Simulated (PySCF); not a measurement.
# Timings for C13H14O4: PBE, B3LYP and more

C13H14O4 (SMILES COc1cc(C=CC(O)=CC(C)=O)ccc1O) has 31 atoms, and is taken here as neutral and with spin multiplicity 1. An NMR calculation at the B3LYP/pcSseg-1 level (359 basis functions) took 6.7 min in PySCF, on 1 thread of an Intel Xeon Platinum 8259CL (Cascade Lake).

Neighbour distances: C–O 1.24 to 1.41 Å, C–C 1.35 to 1.51 Å, O–H 0.97 to 1.00 Å, C–H 1.08 to 1.09 Å. NMR calculations, run with PySCF 2.14.0 (with in-house routines). Settings: pcSseg-1 (359 functions); density fitting. Each one ran with 1 thread of an Intel Xeon Platinum 8259CL (Cascade Lake).
- PBE: 10 min; mean C shielding 57.8 ppm, mean H shielding 25.95 ppm, HOMO–LUMO gap 2.35 eV
- B3LYP: 6.7 min; mean C shielding 54.1 ppm, mean H shielding 26.13 ppm, HOMO–LUMO gap 3.61 eV
- PBE0: 7.4 min; mean C shielding 60.0 ppm, mean H shielding 25.95 ppm, HOMO–LUMO gap 3.93 eV

No ratio to PBE is drawn for B3LYP or PBE0, because of possibly different loads on the hosts. A busy host probably lengthened the runs of PBE, B3LYP and PBE0.

Each time is the wall time of a single run on a shared host, where other jobs can slow it. Results belong to these settings; their convergence is not shown here.
